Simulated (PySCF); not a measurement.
# What KT3 and PBE0 cost for C8H16BP

C8H16BP (SMILES [BH3-][P+]1(C(C)(C)C)C=C1C=C) has 26 atoms, and is taken here as neutral and with spin multiplicity 1. An NMR calculation at the PBE0/pcSseg-1 level (257 basis functions) finished in 72 s in PySCF, on 1 thread of an Intel Xeon Platinum 8488C (Sapphire Rapids).

Neighbour distances include: C–P 1.78 to 1.87 Å, B–P 1.92 Å, C–C 1.33 to 1.53 Å, C–H 1.09 to 1.10 Å. NMR calculations, run with PySCF 2.14.0 (with in-house routines). Settings: pcSseg-1 (257 functions); density fitting. Each run used 1 thread of an Intel Xeon Platinum 8488C (Sapphire Rapids).
- KT3: 1.7 min; mean C shielding 104.1 ppm, mean H shielding 28.86 ppm, HOMO–LUMO gap 3.56 eV
- PBE0 (continuum solvent, dimethylsulfoxide): 72 s; mean C shielding 100.4 ppm, mean H shielding 28.73 ppm, HOMO–LUMO gap 5.59 eV

No cost ratio is given, since the runs differ in settings.

Times are wall-clock times, each measured once on a shared host, where other jobs can slow it. The results hold for the settings shown, and need not be converged.
